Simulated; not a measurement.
# How long does r²SCAN take for Mo32H?

The system is a supercell of composition Mo32H. A run at the r²SCAN level (33 atoms, 2×2×2 k mesh) finished in 3.6 s, on one NVIDIA H100 GPU and 2 threads of an AMD EPYC 7R13 (Zen 3). Every run below took under ten seconds.

Cell: 33 atoms, edges of 8.942 Å, angles of 60°, 15.32 Å³ per atom. Single points with forces, computed with an electronic-structure code. Settings: no spin polarisation. Hardware for each run: one NVIDIA H100 GPU and 2 threads of an AMD EPYC 7R13 (Zen 3).

| Method | Basis | k mesh | Gap (eV) | Largest force (eV/Å) | Wall time |
| --- | --- | --- | --- | --- | --- |
| PBE | PAW (an earlier set), 420 eV | 4×4×4 | none | 0.124 | 8.3 s |
| r²SCAN | PAW (an earlier set), 500 eV | 2×2×2 | none | 0.044 | 3.6 s |

No cost ratio is given, since the runs differ in settings.

Each time is the wall time of a single run on a host shared with other jobs, which makes it rough. Other jobs may have used the GPU too. The times of the program are those of a development build of December 2026. Results belong to these settings; their convergence is not shown here.
